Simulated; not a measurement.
Timings for CH7B2N: r²SCAN, CCSD(T) and more

CH7B2N (SMILES C[B]B[NH3+]) has 11 atoms, and is taken here with a charge of +1 and with spin multiplicity 2. A run at the CCSD(T)/def2-SVP level (91 basis functions) took 22 s, on 2 threads of an Intel Xeon Platinum 8259CL (Cascade Lake). Every run below took under a minute.

Neighbour distances include: B–N 1.56 Å, B–C 1.50 Å, B–B 1.59 Å, N–H 1.02 to 1.03 Å. Single points, computed with an electronic-structure code. Settings: unrestricted. Hardware for each run: 2 threads of an Intel Xeon Platinum 8259CL (Cascade Lake).

Method   Basis                       Energy (hartree)  Correlation energy (hartree)  Wall time  Notes
PBE0     def2-TZVPD (211 functions)  −146.34587        –                             12 s       also forces
MP2      def2-TZVPP (222 functions)  −146.12310        −0.55854                      8.4 s      4 frozen orbitals
CCSD(T)  def2-SVP (91 functions)     −145.92582        −0.52497                      22 s       4 frozen orbitals

No ratio to PBE0/def2-TZVPD is drawn for MP2/def2-TZVPP or CCSD(T)/def2-SVP, since the runs differ in settings.

Another geometry was used too. Neighbour distances include: B–N 1.56 Å, B–C 1.50 Å, B–B 1.54 Å, N–H 1.02 Å. Single point, run with an electronic-structure code. Settings: def2-SVP (91 functions); unrestricted; no search from other starts. r²SCAN-D4 took 2.3 s on 2 threads of an Intel Xeon Platinum 8259CL (Cascade Lake). Result: energy −146.27449 hartree.

The CCSD(T)/def2-SVP run was launched with:
    dft run input.yaml --threads 2 --pin off --max-ram 4350MiB --events-out events.jsonl --progress --plain --runs-dir runs

Times are wall-clock times, each measured once on a host shared with other jobs, which makes it rough. The program was a development build of December 2026, and later builds may differ in speed. Unless noted, its times include a search for a lower state from other starts. Results belong to these settings; their convergence is not shown here.
